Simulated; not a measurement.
What PBE and CCSD(T) cost for CH4BClSi

CH4BClSi has 8 atoms, and is taken here as neutral and with spin multiplicity 1. A run at the CCSD(T)/def2-TZVPP level (202 basis functions) took 58 s, on 2 threads of an Arm Neoverse V1. Every run below took under a minute.

Neighbour distances include: B–Cl 1.97 Å, Si–C 1.86 Å, B–Si 1.87 Å, B–C 1.39 Å. Single points, computed with an electronic-structure code. Settings: def2-TZVPP (202 functions). Each run used 2 threads of an Arm Neoverse V1.

Method     Energy (hartree)  Correlation energy (hartree)  HOMO–LUMO gap (eV)  Wall time  Notes
PBE-D4     −814.54695        –                             –                   2.3 s
r²SCAN-D4  −814.87523        –                             –                   4.9 s
B3LYP-D4   −815.02238        –                             –                   3.1 s
PBE0-D4    −814.61829        –                             5.12                3.4 s
ωB97M-V    −814.88961        –                             –                   10 s
CCSD(T)    −813.87579        −0.66540                      –                   58 s       12 frozen orbitals

With matching settings and hardware, r²SCAN-D4 took about 2.2 times as long as PBE-D4, ωB97M-V about 4.4 times and CCSD(T) about 25 times.

The CCSD(T) run was launched with:
    dft run in.yaml --threads 2 --pin off --events-out ev --progress --plain --max-ram 4352MiB

Times are wall-clock times, each measured once on a host shared with other jobs, which makes it rough. The program was a development build of December 2026, and later builds may differ in speed. Unless noted, its times include a search for a lower state from other starts. Results belong to these settings; their convergence is not shown here.
